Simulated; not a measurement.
# GaBPH2F at 2 levels of theory: results, times and hardware

GaBPH2F (SMILES FB[PH][Ga]) has 6 atoms, and is taken here as neutral and with spin multiplicity 3, which need not be its ground state. A run at the PBE0/def2-TZVPD level (192 basis functions) finished in 13 s, on 2 threads of an Intel Xeon 6975P-C (Granite Rapids).

Neighbour distances include: Ga–P 2.47 Å, B–P 1.89 Å, B–F 1.34 Å, P–H 1.43 Å. Single point, computed with an electronic-structure code. Settings: def2-TZVPD (192 functions); unrestricted. PBE0 took 13 s on 2 threads of an Intel Xeon 6975P-C (Granite Rapids). Result: energy −2391.63147 hartree.

Another geometry was used too. Neighbour distances include: Ga–P 2.69 Å, B–P 1.81 Å, B–F 1.42 Å, P–H 1.43 Å. Single point, computed with an electronic-structure code. Settings: def2-SVP (88 functions); unrestricted; no search from other starts. r²SCAN-D4 took 1.7 s on 2 threads of an Intel Xeon 6975P-C (Granite Rapids). Result: energy −2391.51273 hartree.

The PBE0/def2-TZVPD run was launched with `dft run input.yaml --threads 2 --pin off --max-ram 4350MiB --events-out events.jsonl --progress --plain --runs-dir runs`.

Each time is the wall time of a single run on a shared host, where other jobs can slow it. The times of the program are those of a development build of December 2026. Unless noted, its times include a search for a lower state from other starts. Results belong to these settings; their convergence is not shown here.
